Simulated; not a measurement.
# CdSe: results and run times by method

The system is a crystal of composition CdSe. A relaxation of cell and atoms at the r²SCAN+rVV10 level (4 atoms, 8×8×8 k mesh) needed 2.6 min, on 2 threads of an Arm Neoverse V2. Every run below took under five minutes.

Starting cell: 4 atoms, space group I4/mmm, edges of 7.619 Å, angles of 150.6°, 150.6° and 42.1°, 26.58 Å³ per atom. Relaxation of cell and atoms, computed with an electronic-structure code. Further output: fields on a grid. Settings: plane waves to 500 eV with PAW; an 8×8×8 k mesh; no spin polarisation. r²SCAN+rVV10 took 2.6 min on 2 threads of an Arm Neoverse V2. Result: relaxed volume 26.43 Å³/atom, gap 0.28 eV.

Starting cell: 4 atoms, space group I4/mmm, edges of 7.086 Å, angles of 145.1°, 145.1° and 50.2°, 28.99 Å³ per atom. Relaxation of cell and atoms, run with an electronic-structure code. Further output: fields on a grid. Settings: plane waves to 420 eV with PAW; an 8×8×8 k mesh; no spin polarisation. PBEsol took 1.8 min on 2 threads of an Arm Neoverse V2. Result: relaxed volume 26.58 Å³/atom, gap 0.01 eV.

The r²SCAN+rVV10 run was launched with `dft run input.yaml --threads 2 --pin off --max-ram 2211MiB --backend cpu --events-out ev --progress --plain --runs-dir out`.

Times are wall-clock times, each measured once on a shared host, where other jobs can slow it. The times of the program are those of a development build of December 2026. Gaps are read on the k mesh, which can miss the band edges. Results belong to these settings; their convergence is not shown here.
